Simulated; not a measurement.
# Si9H12O: results and run times by method

Si9H12O has 22 atoms, and is taken here as neutral and with spin multiplicity 1. A run at the CCSD(T)/def2-TZVPP level took 45 s, on one NVIDIA H100 GPU and 4 threads of an AMD EPYC 7R13 (Zen 3). Every run below took under a minute.

Neighbour distances: Si–Si 2.28 to 2.37 Å, Si–O 1.73 Å, Si–H 1.50 to 1.51 Å. Single points, run with an electronic-structure code. Settings: def2-TZVPP. Each run used one NVIDIA H100 GPU and 4 threads of an AMD EPYC 7R13 (Zen 3).

| Method | Energy (hartree) | Dipole (D) | Wall time | Notes |
| --- | --- | --- | --- | --- |
| LDA | −2677.07875 | 0.78 | 2.7 s | also forces |
| PBE-D4 | −2686.69044 | 0.59 | 2.6 s | also forces |
| B97M-V | −2687.39630 | 0.32 | 4.2 s | also forces |
| r²SCAN-D4 | −2687.81155 | 0.61 | 3.7 s | also forces |
| B3LYP-D4 | −2688.29328 | 0.68 | 3.7 s | also forces |
| PBE0-D4 | −2686.93640 | 0.68 | 3.4 s | also forces |
| ωB97M-V | −2687.82695 | 0.66 | 5.2 s | also forces |
| B2PLYP | −2686.90125 | – | 3.8 s |  |
| MP2 | −2683.70493 | – | 3.0 s |  |
| CCSD(T) | −2683.90010 | – | 45 s |  |

No ratio to PBE-D4 is drawn for the higher levels, because of different settings or a GPU on a shared host.

Times are wall-clock times, each measured once on a host shared with other jobs, which makes it rough. Other jobs may have used the GPU too. The program was a development build of December 2026, and later builds may differ in speed. Unless noted, its times include a search for a lower state from other starts. Results belong to these settings; their convergence is not shown here.
